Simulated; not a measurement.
# What PBE and PBE0 cost for C5H2MnN5O

C5H2MnN5O has 14 atoms, and is taken here as neutral and with spin multiplicity 5, which need not be its ground state. A run at the PBE0-D4/def2-TZVP level (398 basis functions) finished in 23 s, on one NVIDIA H100 GPU and 2 threads of an AMD EPYC 7R13 (Zen 3). Every run below took under a minute.

Neighbour distances: Mn–O 2.15 Å, Mn–C 1.90 to 2.00 Å, C–N 1.18 Å, O–H 0.98 Å. Single points, run with an electronic-structure code. Settings: def2-TZVP (398 functions); unrestricted; no search from other starts. Each run used one NVIDIA H100 GPU and 2 threads of an AMD EPYC 7R13 (Zen 3).
- PBE-D4 (started from an earlier run): 13 s; energy −1690.92167 hartree
- r²SCAN-D4 (started from an earlier run): 12 s; energy −1691.43075 hartree
- PBE0-D4: 23 s; energy −1690.84289 hartree

No ratio to PBE-D4 is drawn for r²SCAN-D4 or PBE0-D4, because of different settings or a start from an earlier run.

The PBE0-D4 run was launched with `dft run in.yaml --threads 2 --pin off --events-out ev --progress --plain --max-ram 32768MiB --backend cuda --devices 0, --max-vram 18GiB`.

Times are wall-clock times, each measured once on a host shared with other jobs, which makes it rough. Other jobs may have used the GPU too. The times of the program are those of a development build of December 2026. The results hold for the settings shown, and need not be converged.
